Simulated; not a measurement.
# The cost of calculations on C2Cl2N2S2Si

C2Cl2N2S2Si has 9 atoms, and is taken here as neutral and with spin multiplicity 1. A run at the CCSD(T)/def2-SVP level (146 basis functions) took 7.0 s, on one NVIDIA H100 GPU and 2 threads of an AMD EPYC 7R13 (Zen 3), building on an earlier run. Every run below took under a minute.

Neighbour distances: Si–Cl 2.04 Å, C–S 1.57 Å, Si–N 1.70 Å, C–N 1.20 Å. Single points, run with an electronic-structure code. Settings: no search from other starts.

| Method | Basis | Energy (hartree) | Correlation energy (hartree) | HOMO–LUMO gap (eV) | Wall time | Hardware | Notes |
| --- | --- | --- | --- | --- | --- | --- | --- |
| BLYP-D4 | def2-TZVP (309 functions) | −2192.31183 | – | 4.29 | 6.5 s | 1 × NVIDIA H100 + 2 threads, AMD EPYC 7R13 (Zen 3) | started from an earlier run |
| revPBE-D4 | def2-TZVP (309 functions) | −2191.93663 | – | 4.33 | 7.0 s | 1 × NVIDIA H100 + 2 threads, AMD EPYC 7R13 (Zen 3) | started from an earlier run |
| r²SCAN-D4 | def2-TZVP (309 functions) | −2192.09189 | – | 4.75 | 4.9 s | 1 × NVIDIA H100 + 2 threads, AMD EPYC 7R13 (Zen 3) | started from an earlier run |
| CAM-B3LYP-D4 | def2-TZVP (309 functions) | −2192.29127 | – | 8.54 | 6.0 s | 1 × NVIDIA H100 + 2 threads, AMD EPYC 7R13 (Zen 3) | started from an earlier run |
| PBE0-D4 | def2-TZVP (309 functions) | −2191.41217 | – | 6.26 | 4.3 s | 1 × NVIDIA H100 + 2 threads, AMD EPYC 7R13 (Zen 3) | started from an earlier run |
| B2PLYP | cc-pVDZ (146 functions) | −2191.31793 | – | – | 19 s | 2 threads, AMD EPYC 7R13 (Zen 3) | 29 frozen orbitals |
| MP2 | def2-TZVP (309 functions) | −2189.43108 | −1.48512 | – | 6.5 s | 1 × NVIDIA H100 + 2 threads, AMD EPYC 7R13 (Zen 3) | 29 frozen orbitals; started from an earlier run |
| RPA@PBE | def2-TZVP (309 functions) | −2190.16933 | −2.33547 | – | 8.0 s | 1 × NVIDIA H100 + 2 threads, AMD EPYC 7R13 (Zen 3) | 29 frozen orbitals; started from an earlier run |
| CCSD(T) | def2-SVP (146 functions) | −2188.27599 | −1.24817 | – | 7.0 s | 1 × NVIDIA H100 + 2 threads, AMD EPYC 7R13 (Zen 3) | 29 frozen orbitals; started from an earlier run |

No ratio to BLYP-D4/def2-TZVP is drawn for the higher levels, because of different hardware or settings or a start from an earlier run.

The CCSD(T)/def2-SVP run was launched with `dft run in.yaml --threads 2 --pin off --events-out ev --progress --plain --max-ram 32768MiB --backend cuda --devices 0, --max-vram 18GiB`.

Each time is the wall time of a single run on a shared host, where other jobs can slow it. Other jobs may have used the GPU too. The times of the program are those of a development build of December 2026. The results hold for the settings shown, and need not be converged.
